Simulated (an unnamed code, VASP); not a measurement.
# The cost of calculations on HfVSi

The system is a crystal of composition HfVSi.

Starting cell: 6 atoms, space group P4/nmm, edges of 3.647, 3.647 and 7.139 Å, angles of 90°, 15.83 Å³ per atom. Relaxations of cell and atoms, run with the unnamed code. Settings: plane waves to 420 eV with PAW; no spin polarisation.

| Method | k mesh | Relaxed volume (Å³/atom) | Gap (eV) | Wall time | Hardware |
| --- | --- | --- | --- | --- | --- |
| PBE | 10×10×6 | 16.03 | none | 2.7 min | 1 thread, Arm Neoverse V1 |
| PBEsol | 9×9×5 | 15.54 | none | 50 s | 2 threads, Arm Neoverse V2 |

No cost ratio is given, since the runs differ in hardware and settings.

Another cell: 6 atoms, space group P4/nmm, edges of 3.807, 3.807 and 7.431 Å, angles of 90°, 17.95 Å³ per atom. Single point with forces and stress, computed with VASP 6.6.1. Settings: plane waves to 550 eV with PAW (Hf_pv, Si, V_sv); a 9×9×5 k mesh; no spin polarisation; r²SCAN with 1 MPI rank on an Intel Xeon. Result: no gap, pressure −17.2 GPa, largest force 0.692 eV/Å.

The forces show that the atoms are well away from equilibrium.

Each step of the r²SCAN run was launched with `mpirun -np 1 vasp_std > vasp.out`.

Times are wall-clock times, each measured once on a host shared with other jobs, which makes it rough. The times of the unnamed code are those of a development build of December 2026. The results hold for the settings shown, and need not be converged.
